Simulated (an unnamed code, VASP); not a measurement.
# Ba2AsP3 at 2 levels of theory: results, times and hardware

The system is a crystal of composition Ba2AsP3. A relaxation of cell and atoms at the r²SCAN+rVV10 level (6 atoms, 6×6×2 k mesh) finished in 26 min in VASP, with 1 MPI rank on an Intel Xeon.

Starting cell: 6 atoms, space group P-4m2, edges of 3.686, 3.686 and 10.622 Å, angles of 90°, 24.06 Å³ per atom. Relaxation of cell and atoms, computed with VASP 6.6.1. Settings: plane waves to 550 eV with PAW (As, Ba_sv, P); a 6×6×2 k mesh; no spin polarisation. r²SCAN+rVV10 took 26 min with 1 MPI rank on an Intel Xeon. Result: relaxed volume 25.27 Å³/atom, gap 0.04 eV.

The time of r²SCAN+rVV10 includes a first relaxation with PBE, which took 4.0 min.

Starting cell: 6 atoms, space group P-4m2, edges of 4.408, 4.408 and 9.669 Å, angles of 90°, 31.31 Å³ per atom. Relaxation of cell and atoms, computed with the unnamed code. Further output: fields on a grid. Settings: plane waves to 420 eV with PAW; a 6×6×2 k mesh; no spin polarisation. PBEsol result: relaxed volume 24.06 Å³/atom, no gap.

Each step of the r²SCAN+rVV10 run was launched with `mpirun -np 1 vasp_std > vasp.out`.

Each time is the wall time of a single run on a shared host, where other jobs can slow it. The unnamed code was a development build of December 2026. Gaps are read on the k mesh, which can miss the band edges. Results belong to these settings; their convergence is not shown here.
